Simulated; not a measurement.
# The cost of calculations on Si6H

Si6H has 7 atoms, and is taken here as neutral and with spin multiplicity 2. A run at the CCSD(T)/def2-SVP level (113 basis functions) finished in 11 s, on 4 threads of an Arm Neoverse V2, building on an earlier run. Every run below took under a minute.

Neighbour distances: Si–Si 2.30 to 2.65 Å, Si–H 1.51 Å. Single points, computed with an electronic-structure code. Settings: unrestricted; no search from other starts; started from an earlier run. Each run used 4 threads of an Arm Neoverse V2.

| Method | Basis | Energy (hartree) | Correlation energy (hartree) | Dipole (D) | Wall time | Notes |
| --- | --- | --- | --- | --- | --- | --- |
| LDA | def2-TZVP (228 functions) | −1730.69113 | – | – | 2.2 s |  |
| PBE-D4 | def2-TZVP (228 functions) | −1736.72684 | – | – | 4.7 s |  |
| r²SCAN-D4 | def2-TZVP (228 functions) | −1737.41620 | – | 0.91 | 15 s | also forces |
| BHLYP-D4 | def2-TZVP (228 functions) | −1737.53828 | – | – | 11 s |  |
| PBE0-D4 | def2-TZVP (228 functions) | −1736.86091 | – | – | 10 s |  |
| r²SCAN0-D4 | def2-TZVP (228 functions) | −1737.38219 | – | – | 18 s |  |
| MP2 | def2-TZVP (228 functions) | −1734.78111 | −0.69118 | – | 9.5 s | 30 frozen orbitals |
| RPA@PBE | def2-TZVP (228 functions) | −1735.15255 | −1.13678 | – | 8.0 s | 30 frozen orbitals |
| CCSD(T) | def2-SVP (113 functions) | −1734.12511 | −0.64193 | – | 11 s | 30 frozen orbitals |

No ratio to PBE-D4/def2-TZVP is drawn for the higher levels, because of different settings or a start from an earlier run. ⟨S²⟩ of the unrestricted determinant reaches 0.94, against 0.75 for a pure spin state.

The CCSD(T)/def2-SVP run was launched with `dft run in.yaml --threads 4 --pin off --events-out ev --progress --plain --max-ram 4787MiB`.

Each time is the wall time of a single run on a host shared with other jobs, which makes it rough. The times of the program are those of a development build of December 2026. The results hold for the settings shown, and need not be converged.
